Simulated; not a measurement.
# What r²SCAN and CCSD(T) cost for C5H8B2

C5H8B2 (SMILES BC1=CB(C)C=C1) has 15 atoms, and is taken here as neutral and with spin multiplicity 1. A run at the CCSD(T)/def2-SVP level (138 basis functions) needed 13 s, on 2 threads of an Intel Xeon 6975P-C (Granite Rapids). Every run below took under a minute.

Neighbour distances: C–C 1.35 to 1.52 Å, B–C 1.54 to 1.62 Å, C–H 1.09 to 1.11 Å, B–H 1.21 Å. Single points, computed with an electronic-structure code. Hardware for each run: 2 threads of an Intel Xeon 6975P-C (Granite Rapids).

| Method | Basis | Energy (hartree) | Correlation energy (hartree) | Wall time | Notes |
| --- | --- | --- | --- | --- | --- |
| MP2 | def2-TZVPP (329 functions) | −244.38648 | −0.98615 | 9.9 s | 7 frozen orbitals |
| CCSD(T) | def2-SVP (138 functions) | −244.05482 | −0.91668 | 13 s | 7 frozen orbitals |

No cost ratio is given, since the runs differ in settings.

Another geometry was used too. Neighbour distances: C–C 1.34 to 1.50 Å, B–C 1.54 to 1.59 Å, C–H 1.08 to 1.09 Å, B–H 1.17 Å. Single point, computed with an electronic-structure code. Settings: def2-SVP (138 functions); no search from other starts. r²SCAN-D4 took 1.9 s on 2 threads of an Intel Xeon 6975P-C (Granite Rapids). Result: energy −244.63829 hartree, HOMO–LUMO gap 1.90 eV.

The CCSD(T)/def2-SVP run was launched with `dft run input.yaml --threads 2 --pin off --max-ram 5220MiB --events-out events.jsonl --progress --plain --runs-dir runs`.

Each time is the wall time of a single run on a shared host, where other jobs can slow it. The program was a development build of December 2026, and later builds may differ in speed. Unless noted, its times include a search for a lower state from other starts. Results belong to these settings; their convergence is not shown here.
